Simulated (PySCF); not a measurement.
# How long does B3LYP take for C5H9F3NP?

C5H9F3NP (SMILES CC=CP(NC)C(F)(F)F) has 19 atoms, and is taken here as neutral and with spin multiplicity 1. An NMR calculation at the B3LYP/pcSseg-1 level (222 basis functions) took 45 s in PySCF, on 1 thread of an Arm Neoverse V1. Every run below took under a minute.

Neighbour distances include: P–N 1.70 Å, C–P 1.81 to 1.90 Å, C–F 1.34 Å, C–N 1.45 Å. NMR calculations, computed with PySCF 2.14.0 (with in-house routines). Settings: pcSseg-1 (222 functions); density fitting. Each one ran with 1 thread of an Arm Neoverse V1.
- B3LYP: 45 s; mean C shielding 83.8 ppm, mean H shielding 28.31 ppm, HOMO–LUMO gap 6.18 eV
- PBE0 (continuum solvent, cyclohexane): 48 s; mean C shielding 90.0 ppm, mean H shielding 28.11 ppm, HOMO–LUMO gap 6.60 eV

No cost ratio is given, since the runs differ in settings.

Each time is the wall time of a single run on a shared host, where other jobs can slow it. Results belong to these settings; their convergence is not shown here.
